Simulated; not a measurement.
C3H5S at 6 levels of theory: results, times and hardware

C3H5S has 9 atoms, and is taken here with a charge of +1 and with spin multiplicity 1. A run at the CCSD(T)/def2-TZVPP level (205 basis functions) needed 25 s, on 2 threads of an Intel Xeon 6975P-C (Granite Rapids).

Neighbour distances: C–C 1.35 to 1.36 Å, S–H 1.34 Å, C–H 1.08 to 1.11 Å. No bond of normal length joins C3H3 and H2S, which come within 2.36 Å. Single points, run with an electronic-structure code. Settings: def2-TZVPP (205 functions). Hardware for each run: 2 threads of an Intel Xeon 6975P-C (Granite Rapids).

Method     Energy (hartree)  Correlation energy (hartree)  HOMO–LUMO gap (eV)  Wall time  Notes
PBE-D4     −514.86169        –                             –                   1.5 s
r²SCAN-D4  −515.08794        –                             –                   2.9 s
B3LYP-D4   −515.22198        –                             –                   2.0 s
PBE0-D4    −514.90916        –                             4.18                2.0 s
ωB97M-V    −515.11258        –                             –                   3.9 s
CCSD(T)    −514.45479        −0.68930                      –                   25 s       8 frozen orbitals

At the same numerical settings on the same kind of machine, r²SCAN-D4 took about 1.9 times as long as PBE-D4, ωB97M-V about 2.6 times and CCSD(T) about 16 times.

The CCSD(T) run was launched with:
    dft run in.yaml --threads 2 --pin off --events-out ev --progress --plain --max-ram 4352MiB

Each time is the wall time of a single run on a shared host, where other jobs can slow it. The times of the program are those of a development build of December 2026. Unless noted, its times include a search for a lower state from other starts. Results belong to these settings; their convergence is not shown here.
